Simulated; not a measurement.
# Timings for Hf2Si: PBE, PBE0 and more

Hf2Si has 3 atoms, and is taken here with a charge of −1 and with spin multiplicity 2. A run at the PBE0-D4/def2-TZVPD level (129 basis functions) finished in 2.0 min, on 2 threads of an Arm Neoverse V2. Every run below took under five minutes.

Neighbour distances: Hf–Hf 2.58 Å, Hf–Si 2.48 Å. Single points, run with an electronic-structure code. Settings: def2-TZVPD (129 functions); unrestricted; core potential. Hardware for each run: 2 threads of an Arm Neoverse V2.

| Method | Energy (hartree) | Wall time | Notes |
| --- | --- | --- | --- |
| PBE-D4 | −385.30242 | 16 s | no search from other starts; started from an earlier run |
| r²SCAN-D4 | −385.39581 | 40 s | no search from other starts; started from an earlier run |
| PBE0-D4 | −385.23697 | 2.0 min |  |

No ratio to PBE-D4 is drawn for r²SCAN-D4 or PBE0-D4, because of different settings or a start from an earlier run. The highest filled level lies above zero in at least one run, where the extra charge is then held only by the finite basis. ⟨S²⟩ of the unrestricted determinant reaches 1.86, against 0.75 for a pure spin state.

The PBE0-D4 run was launched with `dft run in.yaml --threads 2 --pin off --events-out ev --progress --plain --max-ram 4352MiB`.

Times are wall-clock times, each measured once on a host shared with other jobs, which makes it rough. The times of the program are those of a development build of December 2026. Unless noted, its times include a search for a lower state from other starts. The results hold for the settings shown, and need not be converged.
